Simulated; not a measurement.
# GeHTeOCl: results and run times by method

GeHTeOCl (SMILES O[Te]#[Ge][Cl]) has 5 atoms, and is taken here as neutral and with spin multiplicity 1. A run at the r²SCAN-D4/def2-SVP level (95 basis functions) took 5.4 s, on 1 thread of an Intel Xeon at 2.5 GHz (Skylake/Cascade Lake). Every run below took under ten seconds.

Neighbour distances: Ge–Te 2.57 Å, Te–O 2.00 Å, Ge–Cl 2.16 Å, O–H 0.96 Å. Single points, run with an electronic-structure code. Hardware for each run: 1 thread of an Intel Xeon at 2.5 GHz (Skylake/Cascade Lake).

| Method | Basis | Energy (hartree) | Wall time | Notes |
| --- | --- | --- | --- | --- |
| r²SCAN-D4 | def2-SVP (95 functions) | −2880.66577 | 5.4 s | no search from other starts; core potential |
| HF | STO-3G (60 functions) | −9127.91836 | 2.1 s |  |

No ratio is drawn from the two times, since the runs differ in settings.

The r²SCAN-D4/def2-SVP run was launched with `dft run input.yaml --threads 1 --pin off --max-ram 2610MiB --events-out events.jsonl --progress --plain --runs-dir runs`.

Each time is the wall time of a single run on a shared host, where other jobs can slow it. The program was a development build of December 2026, and later builds may differ in speed. Unless noted, its times include a search for a lower state from other starts. The results hold for the settings shown, and need not be converged.
